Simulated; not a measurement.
# The cost of calculations on C2H5FOSi2

C2H5FOSi2 (SMILES O[SiH2]C#C[SiH2]F) has 11 atoms, and is taken here as neutral and with spin multiplicity 1. A run at the CCSD(T)/def2-TZVPP level (278 basis functions) took 4.8 min, on 4 threads of an Arm Neoverse V2. Every run below took under ten minutes.

Neighbour distances include: Si–F 1.60 Å, Si–O 1.64 Å, Si–C 1.82 to 1.83 Å, C–C 1.22 Å. Single points, run with an electronic-structure code. Each run used 4 threads of an Arm Neoverse V2.

| Method | Basis | Energy (hartree) | Correlation energy (hartree) | HOMO–LUMO gap (eV) | Dipole (D) | Wall time | Notes |
| --- | --- | --- | --- | --- | --- | --- | --- |
| LDA | def2-TZVPP (278 functions) | −829.22970 | – | 5.07 | – | 1.5 s |  |
| BLYP-D4 | def2-TZVPP (278 functions) | −833.43127 | – | 5.18 | – | 2.5 s |  |
| B97M-V | def2-TZVPP (278 functions) | −833.26159 | – | 5.63 | – | 10 s |  |
| r²SCAN-D4 | def2-TZVPP (278 functions) | −833.29013 | – | 5.65 | 0.55 | 6.0 s | also forces |
| HSE06-D4 | def2-TZVPP (278 functions) | −832.92463 | – | 6.50 | – | 4.2 s |  |
| PBE0-D4 | def2-TZVPP (278 functions) | −832.95001 | – | 7.28 | – | 3.9 s |  |
| r²SCANh-D4 | def2-TZVPP (278 functions) | −833.27268 | – | 6.42 | – | 6.5 s |  |
| PBE-QIDH | def2-TZVPP (278 functions) | −832.74505 | – | – | – | 7.5 s | 14 frozen orbitals |
| MP2 | def2-QZVPP (518 functions) | −832.16632 | −1.10371 | – | – | 29 s | 14 frozen orbitals |
| RPA@PBE | def2-TZVPP (278 functions) | −832.60583 | −1.65025 | – | – | 6.5 s | 14 frozen orbitals |
| CCSD(T) | def2-TZVPP (278 functions) | −832.13084 | −1.09842 | – | – | 4.8 min | 14 frozen orbitals |

At the same numerical settings on the same kind of machine, PBE-QIDH/def2-TZVPP took about 5.0 times as long as LDA/def2-TZVPP, RPA@PBE/def2-TZVPP about 4.3 times and CCSD(T)/def2-TZVPP about 190 times. No ratio to LDA/def2-TZVPP is drawn for r²SCAN-D4/def2-TZVPP or MP2/def2-QZVPP, since the runs differ in settings.

The CCSD(T)/def2-TZVPP run was launched with `dft run in.yaml --threads 4 --pin off --events-out ev --progress --plain --max-ram 10444MiB`.

Each time is the wall time of a single run on a shared host, where other jobs can slow it. The times of the program are those of a development build of December 2026. Unless noted, its times include a search for a lower state from other starts. Results belong to these settings; their convergence is not shown here.
